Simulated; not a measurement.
# C3H8AlNSi: results and run times by method

C3H8AlNSi (SMILES N#C[CH2][AlH][CH2][SiH3]) has 14 atoms, and is taken here as neutral and with spin multiplicity 1. A run at the CCSD(T)/def2-SVP level (132 basis functions) needed 49 s, on 2 threads of an Intel Xeon at 2.5 GHz (Skylake/Cascade Lake). Every run below took under a minute.

Neighbour distances include: Si–C 1.88 Å, Al–C 1.94 to 1.99 Å, C–N 1.16 Å, C–C 1.44 Å. Single points, computed with an electronic-structure code. Hardware for each run: 2 threads of an Intel Xeon at 2.5 GHz (Skylake/Cascade Lake).
- MP2 (def2-TZVPP, 320 functions; 14 frozen orbitals): 39 s; energy −704.53662 hartree, correlation energy −0.89020 hartree
- CCSD(T) (def2-SVP, 132 functions; 14 frozen orbitals): 49 s; energy −704.07969 hartree, correlation energy −0.81542 hartree

No ratio is drawn from the two times, since the runs differ in settings.

Another geometry was used too. Neighbour distances include: Si–C 1.91 Å, Al–C 1.98 to 2.03 Å, C–N 1.15 Å, C–C 1.43 Å. Single point, run with an electronic-structure code. Settings: def2-SVP (132 functions); no search from other starts. r²SCAN-D4 took 9.7 s on 2 threads of an Intel Xeon at 2.5 GHz (Skylake/Cascade Lake). Result: energy −705.33169 hartree, HOMO–LUMO gap 5.06 eV.

The CCSD(T)/def2-SVP run was launched with `dft run input.yaml --threads 2 --pin off --max-ram 5220MiB --events-out events.jsonl --progress --plain --runs-dir runs`.

Each time is the wall time of a single run on a shared host, where other jobs can slow it. The times of the program are those of a development build of December 2026. Unless noted, its times include a search for a lower state from other starts. The results hold for the settings shown, and need not be converged.
